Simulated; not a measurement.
What r²SCAN and CCSD(T) cost for C5H4F2O

C5H4F2O (SMILES O=C1C=C(F)CC1F) has 12 atoms, and is taken here as neutral and with spin multiplicity 1. A run at the CCSD(T)/def2-SVP level (132 basis functions) needed 25 s, on 4 threads of an Arm Neoverse V2. Every run below took under a minute.

Neighbour distances: C–F 1.31 to 1.36 Å, C–O 1.20 Å, C–C 1.34 to 1.54 Å, C–H 1.09 to 1.11 Å. Single points, run with an electronic-structure code. Hardware for each run: 4 threads of an Arm Neoverse V2.

Method   Basis                       Energy (hartree)  Correlation energy (hartree)  Wall time  Notes
MP2      def2-TZVPP (304 functions)  −467.07550        −1.50145                      6.6 s      8 frozen orbitals
CCSD(T)  def2-SVP (132 functions)    −466.28180        −1.26655                      25 s       8 frozen orbitals

No ratio is drawn from the two times, since the runs differ in settings.

Another geometry was used too. Neighbour distances: C–F 1.33 to 1.37 Å, C–O 1.20 Å, C–C 1.33 to 1.55 Å, C–H 1.07 to 1.10 Å. Single point, run with an electronic-structure code. Settings: def2-SVP (132 functions); no search from other starts. r²SCAN-D4 took 1.5 s on 4 threads of an Arm Neoverse V2. Result: energy −467.23290 hartree.

The CCSD(T)/def2-SVP run was launched with:
    dft run input.yaml --threads 4 --pin off --max-ram 7830MiB --events-out events.jsonl --progress --plain --runs-dir runs

Each time is the wall time of a single run on a host shared with other jobs, which makes it rough. The program was a development build of December 2026, and later builds may differ in speed. Unless noted, its times include a search for a lower state from other starts. Results belong to these settings; their convergence is not shown here.
